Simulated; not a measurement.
# Timings for Nb2O2: PBE, CCSD(T) and more

Nb2O2 has 4 atoms, and is taken here as neutral and with spin multiplicity 1. A run at the CCSD(T)/def2-SVPD level (114 basis functions) finished in 30 s, on 4 threads of an Arm Neoverse V2. Every run below took under a minute.

Neighbour distances: Nb–Nb 2.43 Å, Nb–O 1.67 Å. Single points, computed with an electronic-structure code. Settings: no search from other starts. Each run used 4 threads of an Arm Neoverse V2.

| Method | Basis | Energy (hartree) | Correlation energy (hartree) | HOMO–LUMO gap (eV) | Dipole (D) | Wall time | Notes |
| --- | --- | --- | --- | --- | --- | --- | --- |
| PBE-D4 | def2-TZVP (142 functions) | −264.39499 | – | 1.17 | – | 1.2 s | core potential; started from an earlier run |
| revPBE-D4 | def2-TZVP (142 functions) | −264.56025 | – | 1.19 | – | 1.1 s | core potential; started from an earlier run |
| B97M-V | def2-TZVP (142 functions) | −264.42431 | – | 1.32 | – | 4.9 s | core potential; started from an earlier run |
| r²SCAN-D4 | def2-TZVP (142 functions) | −264.45359 | – | 1.43 | 5.22 | 3.0 s | core potential; started from an earlier run; also forces |
| HF | STO-3G (64 functions) | −7579.62339 | – | 7.78 | – | 1.0 s |  |
| B3LYP-D4 | def2-TZVP (142 functions) | −264.50386 | – | 2.36 | – | 1.9 s | core potential; started from an earlier run |
| PBE0-D4 | def2-TZVP (142 functions) | −264.26935 | – | 2.71 | – | 1.6 s | core potential; started from an earlier run |
| B2PLYP | def2-TZVP (142 functions) | −264.20420 | – | – | – | 3.9 s | 2 frozen orbitals; core potential; started from an earlier run |
| MP2 | def2-TZVP (142 functions) | −263.71571 | −1.29641 | – | – | 4.1 s | 2 frozen orbitals; core potential; started from an earlier run |
| RPA@PBE | def2-TZVP (142 functions) | −264.16336 | −1.83707 | – | – | 2.9 s | 2 frozen orbitals; core potential; started from an earlier run |
| CCSD(T) | def2-SVPD (114 functions) | −263.34890 | −1.13889 | – | – | 30 s | 2 frozen orbitals; core potential |

No ratio to PBE-D4/def2-TZVP is drawn for the higher levels, because of different settings or a start from an earlier run. The T1 diagnostic reaches 0.092, so coupled cluster is less dependable here than usual.

The CCSD(T)/def2-SVPD run was launched with `dft run in.yaml --threads 4 --pin off --events-out ev --progress --plain --max-ram 3916MiB`.

Times are wall-clock times, each measured once on a shared host, where other jobs can slow it. The times of the program are those of a development build of December 2026. Results belong to these settings; their convergence is not shown here.
